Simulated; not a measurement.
# How long does CCSD(T) take for C2H4B?

C2H4B has 7 atoms, and is taken here as neutral and with spin multiplicity 2. A run at the CCSD(T)/def2-TZVPP level (149 basis functions) needed 49 s, on 2 threads of an Arm Neoverse V1.

Neighbour distances: B–C 1.49 to 1.50 Å, C–H 1.08 to 1.09 Å, B–H 1.20 Å. Single points, run with an electronic-structure code. Settings: def2-TZVPP (149 functions); unrestricted. Each one ran with 2 threads of an Arm Neoverse V1.
- PBE-D4: 3.8 s; energy −103.18086 hartree
- r²SCAN-D4: 15 s; energy −103.27015 hartree
- B3LYP-D4: 2.6 s; energy −103.35070 hartree
- PBE0-D4: 10 s; energy −103.19730 hartree
- ωB97M-V: 30 s; energy −103.27010 hartree
- CCSD(T) (3 frozen orbitals): 49 s; energy −103.07868 hartree, correlation energy −0.41244 hartree

No ratio to PBE-D4 is drawn for the higher levels, because of different settings or searches for a lower state. ⟨S²⟩ of the unrestricted determinant reaches 1.65, against 0.75 for a pure spin state.

The CCSD(T) run was launched with `dft run in.yaml --threads 2 --pin off --events-out ev --progress --plain --max-ram 4352MiB`.

Each time is the wall time of a single run on a shared host, where other jobs can slow it. The program was a development build of December 2026, and later builds may differ in speed. Unless noted, its times include a search for a lower state from other starts. Results belong to these settings; their convergence is not shown here.
